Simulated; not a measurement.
# C2H8BO2 at 2 levels of theory: results, times and hardware

C2H8BO2 (SMILES CC[OH+]BO) has 13 atoms, and is taken here with a charge of +1 and with spin multiplicity 1. A run at the r²SCAN-D4/def2-SVP level (110 basis functions) needed 1.5 s, on 2 threads of an Arm Neoverse V2.

Neighbour distances include: C–O 1.46 Å, B–O 1.30 to 1.42 Å, C–C 1.51 Å, O–H 0.96 to 0.98 Å. Single points, run with an electronic-structure code. Each one ran with 2 threads of an Arm Neoverse V2.
- r²SCAN-D4 (def2-SVP, 110 functions; no search from other starts): 1.5 s; energy −255.79230 hartree
- HF (STO-3G, 33 functions): 0.12 s; energy −251.45900 hartree

No ratio is drawn from the two times, since the runs differ in settings.

The r²SCAN-D4/def2-SVP run was launched with `dft run input.yaml --threads 2 --pin off --max-ram 4350MiB --events-out events.jsonl --progress --plain --runs-dir runs`.

Times are wall-clock times, each measured once on a shared host, where other jobs can slow it. The times of the program are those of a development build of December 2026. Unless noted, its times include a search for a lower state from other starts. Results belong to these settings; their convergence is not shown here.
